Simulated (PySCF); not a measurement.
C5H8Si: results and run times by method

C5H8Si (SMILES C#CC1CC[SiH2]1) has 14 atoms, and is taken here as neutral and with spin multiplicity 1. An NMR calculation at the B3LYP/pcSseg-1 level (149 basis functions) finished in 20 s in PySCF, on 1 thread of an Arm Neoverse N1. Every run below took under a minute.

Neighbour distances: Si–C 1.89 to 1.92 Å, C–C 1.21 to 1.56 Å, Si–H 1.49 to 1.50 Å, C–H 1.07 to 1.11 Å. NMR calculations, run with PySCF 2.14.0 (with in-house routines). Settings: pcSseg-1 (149 functions); density fitting. Each one ran with 1 thread of an Arm Neoverse N1.

Method   Mean C shielding (ppm)  Mean H shielding (ppm)  HOMO–LUMO gap (eV)  Wall time
LDA      134.7                   28.07                   5.20                25 s
PBE      136.1                   28.51                   5.27                31 s
B3LYP    135.5                   28.82                   6.85                20 s
LC-ωPBE  145.1                   28.88                   12.14               40 s
PBE0     140.8                   28.66                   7.28                25 s

With matching settings and hardware, B3LYP took about 0.64 times as long as PBE. A ratio under one can come from fewer iterations or a quieter host. No ratio to PBE is drawn for LC-ωPBE or PBE0, because of possibly different loads on the hosts.

Times are wall-clock times, each measured once on a host shared with other jobs, which makes it rough. The results hold for the settings shown, and need not be converged.
